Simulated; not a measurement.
# Timings for C4H6B: HF and r²SCAN

C4H6B (SMILES BC12[CH+]C1C2) has 11 atoms, and is taken here with a charge of +1 and with spin multiplicity 1. A run at the r²SCAN-D4/def2-SVP level (100 basis functions) finished in 1.6 s, on 2 threads of an Intel Xeon at 2.7 GHz.

Neighbour distances: C–C 1.38 to 1.81 Å, B–C 1.52 Å, C–H 1.07 to 1.09 Å, B–H 1.16 Å. Single points, computed with an electronic-structure code. Hardware for each run: 2 threads of an Intel Xeon at 2.7 GHz.

| Method | Basis | Energy (hartree) | Wall time | Notes |
| --- | --- | --- | --- | --- |
| r²SCAN-D4 | def2-SVP (100 functions) | −180.24108 | 1.6 s | no search from other starts |
| HF | STO-3G (31 functions) | −177.16764 | 0.23 s |  |

No ratio is drawn from the two times, since the runs differ in settings.

The r²SCAN-D4/def2-SVP run was launched with `dft run input.yaml --threads 2 --pin off --max-ram 4350MiB --events-out events.jsonl --progress --plain --runs-dir runs`.

Each time is the wall time of a single run on a host shared with other jobs, which makes it rough. The program was a development build of December 2026, and later builds may differ in speed. Unless noted, its times include a search for a lower state from other starts. Results belong to these settings; their convergence is not shown here.
